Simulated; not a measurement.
Si2H2Cl2F at 2 levels of theory: results, times and hardware

Si2H2Cl2F has 7 atoms, and is taken here with a charge of +1 and with spin multiplicity 1. A run at the r²SCAN-D4/def2-SVP level (96 basis functions) took 5.1 s, on 1 thread of an Intel Xeon at 2.5 GHz (Skylake/Cascade Lake).

Neighbour distances: Si–Cl 1.94 to 1.97 Å, Si–F 1.72 Å, Si–H 1.45 Å. No bond of normal length joins SiCl and SiH2ClF, which come within 2.28 Å. Single points, computed with an electronic-structure code. Each run used 1 thread of an Intel Xeon at 2.5 GHz (Skylake/Cascade Lake).

Method     Basis                    Energy (hartree)  HOMO–LUMO gap (eV)  Wall time  Notes
r²SCAN-D4  def2-SVP (96 functions)  −1599.54639       3.20                5.1 s      no search from other starts
HF         STO-3G (43 functions)    −1579.46767       –                   0.84 s

No ratio is drawn from the two times, since the runs differ in settings.

The r²SCAN-D4/def2-SVP run was launched with:
    dft run input.yaml --threads 1 --pin off --max-ram 2610MiB --events-out events.jsonl --progress --plain --runs-dir runs

Times are wall-clock times, each measured once on a shared host, where other jobs can slow it. The program was a development build of December 2026, and later builds may differ in speed. Unless noted, its times include a search for a lower state from other starts. The results hold for the settings shown, and need not be converged.
